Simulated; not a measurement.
# BeBr at 10 levels of theory: results, times and hardware

BeBr has 2 atoms, and is taken here as neutral and with spin multiplicity 6, which need not be its ground state. A run at the CCSD(T)/def2-QZVPP level (125 basis functions) needed 78 s, on 1 thread of an Arm Neoverse V2. Every run below took under five minutes.

Neighbour distances: Be–Br 2.42 Å. Single points, run with an electronic-structure code. Settings: def2-QZVPP (125 functions). Hardware for each run: 1 thread of an Arm Neoverse V2.

| Method | Energy (hartree) | Correlation energy (hartree) | Wall time | Notes |
| --- | --- | --- | --- | --- |
| BLYP | −2588.47738 | – | 18 s | unrestricted |
| PBE | −2588.04869 | – | 16 s | unrestricted |
| B97M-V | −2588.00672 | – | 51 s | unrestricted |
| r²SCAN | −2588.43971 | – | 29 s | unrestricted |
| HF | −2586.69284 | – | 9.0 s | unrestricted |
| B3LYP | −2588.48830 | – | 9.5 s | unrestricted |
| PBE0 | −2588.14170 | – | 8.0 s | unrestricted |
| ωB97M-V | −2588.29049 | – | 27 s | unrestricted |
| B2PLYP | −2588.01855 | – | 12 s | 15 frozen orbitals; unrestricted |
| CCSD(T) | −2586.86078 | −0.17374 | 78 s | 15 frozen orbitals; restricted open-shell |

No ratio to PBE is drawn for the higher levels, because of different settings or searches for a lower state.

The CCSD(T) run was launched with `dft run in.yaml --threads 1 --pin off --events-out ev --progress --plain --max-ram 2393MiB`.

Each time is the wall time of a single run on a shared host, where other jobs can slow it. The times of the program are those of a development build of December 2026. Unless noted, its times include a search for a lower state from other starts. Results belong to these settings; their convergence is not shown here.
